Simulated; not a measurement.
# The cost of calculations on C3H7KO

C3H7KO has 12 atoms, and is taken here as neutral and with spin multiplicity 1. A run at the r²SCAN-D4/def2-SVP level (115 basis functions) finished in 2.8 s, on 2 threads of an Arm Neoverse V2. Every run below took under ten seconds.

Neighbour distances include: K–O 2.12 Å, K–C 3.39 Å, C–O 1.36 Å, C–C 1.52 to 1.54 Å. Single points, run with an electronic-structure code. Hardware for each run: 2 threads of an Arm Neoverse V2.

| Method | Basis | Energy (hartree) | Wall time | Notes |
| --- | --- | --- | --- | --- |
| r²SCAN-D4 | def2-SVP (115 functions) | −793.31544 | 2.8 s | no search from other starts |
| HF | STO-3G (40 functions) | −783.16310 | 0.18 s |  |

No ratio is drawn from the two times, since the runs differ in settings.

The r²SCAN-D4/def2-SVP run was launched with `dft run input.yaml --threads 2 --pin off --max-ram 4350MiB --events-out events.jsonl --progress --plain --runs-dir runs`.

Each time is the wall time of a single run on a host shared with other jobs, which makes it rough. The program was a development build of December 2026, and later builds may differ in speed. Unless noted, its times include a search for a lower state from other starts. Results belong to these settings; their convergence is not shown here.
